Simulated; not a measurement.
# How long does r²SCAN take for GaSi2H4ClF?

GaSi2H4ClF (SMILES F[SiH2][SiH2][Ga+][Cl]) has 9 atoms, and is taken here with a charge of +1 and with spin multiplicity 1. A run at the r²SCAN-D4/def2-SVP level (120 basis functions) finished in 1.9 s, on 2 threads of an Intel Xeon Platinum 8375C (Ice Lake). Every run below took under ten seconds.

Neighbour distances include: Ga–Cl 2.09 Å, Ga–Si 2.60 Å, Si–Si 2.39 Å, Si–F 1.67 Å. Single points, computed with an electronic-structure code. Each one ran with 2 threads of an Intel Xeon Platinum 8375C (Ice Lake).
- r²SCAN-D4 (def2-SVP, 120 functions; no search from other starts): 1.9 s; energy −3065.33862 hartree, HOMO–LUMO gap 4.82 eV
- HF (STO-3G, 54 functions): 0.40 s; energy −3026.95732 hartree

No ratio is drawn from the two times, since the runs differ in settings.

The r²SCAN-D4/def2-SVP run was launched with `dft run input.yaml --threads 2 --pin off --max-ram 4350MiB --events-out events.jsonl --progress --plain --runs-dir runs`.

Each time is the wall time of a single run on a shared host, where other jobs can slow it. The times of the program are those of a development build of December 2026. Unless noted, its times include a search for a lower state from other starts. Results belong to these settings; their convergence is not shown here.
